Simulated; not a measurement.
# What PBE and full CI cost for GaAlH2

GaAlH2 has 4 atoms, and is taken here with a charge of +1 and with spin multiplicity 2. A run at the full CI/6-31G level (46 basis functions) took 9.5 s, on one NVIDIA H100 GPU and 2 threads of an AMD EPYC 7R13 (Zen 3). Every run below took under a minute.

Neighbour distances: Ga–Al 2.48 Å, Ga–H 1.57 Å. Single points, computed with an electronic-structure code.

| Method | Basis | Energy (hartree) | Correlation energy (hartree) | Wall time | Hardware | Notes |
| --- | --- | --- | --- | --- | --- | --- |
| PBE | 6-31G (46 functions) | −2167.34909 | – | 1.1 s | 1 thread, AMD EPYC 7R13 (Zen 3) | unrestricted |
| B97M-V | 6-31G (46 functions) | −2167.35928 | – | 3.9 s | 1 thread, AMD EPYC 7R13 (Zen 3) | unrestricted |
| r²SCAN | 6-31G (46 functions) | −2167.73420 | – | 2.3 s | 1 thread, AMD EPYC 7R13 (Zen 3) | unrestricted |
| HF | 6-31G (46 functions) | −2165.68940 | – | 0.76 s | 1 thread, AMD EPYC 7R13 (Zen 3) | unrestricted |
| B3LYP | 6-31G (46 functions) | −2167.86238 | – | 1.5 s | 1 thread, AMD EPYC 7R13 (Zen 3) | unrestricted |
| PBE0 | 6-31G (46 functions) | −2167.42053 | – | 1.5 s | 1 thread, AMD EPYC 7R13 (Zen 3) | unrestricted |
| ωB97M-V | 6-31G (46 functions) | −2167.66647 | – | 5.5 s | 1 thread, AMD EPYC 7R13 (Zen 3) | unrestricted |
| B2PLYP | 6-31G (46 functions) | −2167.24460 | – | 2.0 s | 1 thread, AMD EPYC 7R13 (Zen 3) | 19 frozen orbitals; unrestricted |
| RPA@PBE | 6-31G (46 functions) | −2165.80589 | −0.14027 | 1.5 s | 1 thread, AMD EPYC 7R13 (Zen 3) | 19 frozen orbitals; unrestricted |
| CCSD(T) | 6-31G (46 functions) | −2165.76561 | −0.07621 | 1.9 s | 1 thread, AMD EPYC 7R13 (Zen 3) | 19 frozen orbitals; unrestricted |
| CCSD(T) | cc-pVTZ (105 functions) | −2166.22336 | −0.13342 | 6.0 s | 1 × NVIDIA H100 + 2 threads, AMD EPYC 7R13 (Zen 3) | 19 frozen orbitals; unrestricted; also forces |
| CCSDT(Q) | 6-31G (46 functions) | −2165.76617 | −0.07676 | 5.5 s | 1 thread, AMD EPYC 7R13 (Zen 3) | 19 frozen orbitals; unrestricted |
| CCSDTQ | 6-31G (46 functions) | −2165.76619 | −0.07677 | 15 s | 1 × NVIDIA H100 + 2 threads, AMD EPYC 7R13 (Zen 3) | 19 frozen orbitals; unrestricted |
| full CI | 6-31G (46 functions) | −2165.76615 | – | 9.5 s | 1 × NVIDIA H100 + 2 threads, AMD EPYC 7R13 (Zen 3) | 19 frozen orbitals; restricted open-shell |

No ratio to PBE/6-31G is drawn for the higher levels, because of different hardware or settings or searches for a lower state. CCSDTQ/6-31G lies 0.58 millihartree below CCSD(T)/6-31G.

The full CI/6-31G run was launched with `dft run in.yaml --threads 2 --pin off --events-out ev --progress --plain --max-ram 24576MiB --backend cuda --devices 0, --max-vram 18GiB`.

Times are wall-clock times, each measured once on a shared host, where other jobs can slow it. Other jobs may have used the GPU too. The program was a development build of December 2026, and later builds may differ in speed. Unless noted, its times include a search for a lower state from other starts. The results hold for the settings shown, and need not be converged.
